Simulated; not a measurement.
# Timings for BSiHOF: HF and r²SCAN

BSiHOF (SMILES O=[Si]BF) has 5 atoms, and is taken here as neutral and with spin multiplicity 2. A run at the r²SCAN-D4/def2-SVP level (65 basis functions) took 2.0 s, on 1 thread of an Intel Xeon Platinum 8375C (Ice Lake). Every run below took under ten seconds.

Neighbour distances: Si–O 1.51 Å, B–Si 1.88 Å, B–F 1.36 Å, B–H 1.18 Å. Single points, computed with an electronic-structure code. Settings: unrestricted. Each one ran with 1 thread of an Intel Xeon Platinum 8375C (Ice Lake).
- r²SCAN-D4 (def2-SVP, 65 functions; no search from other starts): 2.0 s; energy −489.61735 hartree
- HF (STO-3G, 25 functions): 1.7 s; energy −482.33910 hartree

No ratio is drawn from the two times, since the runs differ in settings. ⟨S²⟩ of the unrestricted determinant reaches 1.24, against 0.75 for a pure spin state.

The r²SCAN-D4/def2-SVP run was launched with `dft run input.yaml --threads 1 --pin off --max-ram 2610MiB --events-out events.jsonl --progress --plain --runs-dir runs`.

Each time is the wall time of a single run on a host shared with other jobs, which makes it rough. The times of the program are those of a development build of December 2026. Unless noted, its times include a search for a lower state from other starts. The results hold for the settings shown, and need not be converged.
